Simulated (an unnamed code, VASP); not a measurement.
# What r²SCAN cost for In3Sn6Sb3

The system is an interface cell of composition In3Sn6Sb3. A relaxation of the atoms and part of the cell at the r²SCAN level (12 atoms, 9×9×2 k mesh) finished in 10 min in the unnamed code, on 4 threads of an Arm Neoverse V2.

Starting cell: 12 atoms, edges of 4.635, 4.635 and 27.840 Å, angles of 120°, 60° and 120°. Relaxation of the atoms and part of the cell, run with the unnamed code. Further output: populations. Settings: plane waves to 500 eV with PAW; a 9×9×2 k mesh; no spin polarisation. r²SCAN took 10 min on 4 threads of an Arm Neoverse V2. Result: no gap.

Another structure of this composition: 12 atoms, edges of 4.626, 4.626 and 27.696 Å, angles of 90°, 59.9° and 120°. Single point with forces and stress, computed with VASP 6.6.1. Settings: plane waves to 400 eV with PAW (In_d, Sb, Sn_d); a 9×9×2 k mesh; no spin polarisation; symmetry off; PBEsol. Result: no gap, largest force 0.134 eV/Å.

The r²SCAN run was launched with `dft run input.yaml --threads 4 --pin off --max-ram 10240MiB --backend cpu --events-out ev --progress --plain --runs-dir out`.

Times are wall-clock times, each measured once on a shared host, where other jobs can slow it. The unnamed code was a development build of December 2026, and later builds may differ in speed. Results belong to these settings; their convergence is not shown here.
